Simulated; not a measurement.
# Timings for CClFTe: r²SCAN, CCSD(T) and more

CClFTe (SMILES F[C-]=[Te]Cl) has 4 atoms, and is taken here with a charge of −1 and with spin multiplicity 2. A run at the CCSD(T)/def2-SVPD level (105 basis functions) finished in 58 s, on 2 threads of an Arm Neoverse V2.

Neighbour distances: Te–Cl 2.93 Å, C–Te 2.02 Å, C–F 1.34 Å. Single points, run with an electronic-structure code. Settings: unrestricted; core potential. Hardware for each run: 2 threads of an Arm Neoverse V2.

| Method | Basis | Energy (hartree) | Correlation energy (hartree) | Wall time | Notes |
| --- | --- | --- | --- | --- | --- |
| PBE0 | def2-TZVPD (182 functions) | −865.95383 | – | 12 s | also forces |
| MP2 | def2-TZVPPD (187 functions) | −864.87254 | −1.01824 | 29 s | 11 frozen orbitals |
| CCSD(T) | def2-SVPD (105 functions) | −864.16756 | −0.63452 | 58 s | 11 frozen orbitals |

No ratio to PBE0/def2-TZVPD is drawn for MP2/def2-TZVPPD or CCSD(T)/def2-SVPD, since the runs differ in settings. ⟨S²⟩ of the unrestricted determinant reaches 1.46, against 0.75 for a pure spin state. The T1 diagnostic reaches 0.056, so coupled cluster is less dependable here than usual.

Another geometry was used too. Neighbour distances: Te–Cl 2.71 Å, C–Te 2.04 Å, C–F 1.44 Å. Single point, computed with an electronic-structure code. Settings: def2-SVPD (105 functions); unrestricted; no search from other starts; core potential. r²SCAN-D4 took 4.5 s on 2 threads of an Arm Neoverse V2. Result: energy −865.91714 hartree.

The CCSD(T)/def2-SVPD run was launched with `dft run input.yaml --threads 2 --pin off --max-ram 4350MiB --events-out events.jsonl --progress --plain --runs-dir runs`.

Times are wall-clock times, each measured once on a shared host, where other jobs can slow it. The times of the program are those of a development build of December 2026. Unless noted, its times include a search for a lower state from other starts. Results belong to these settings; their convergence is not shown here.
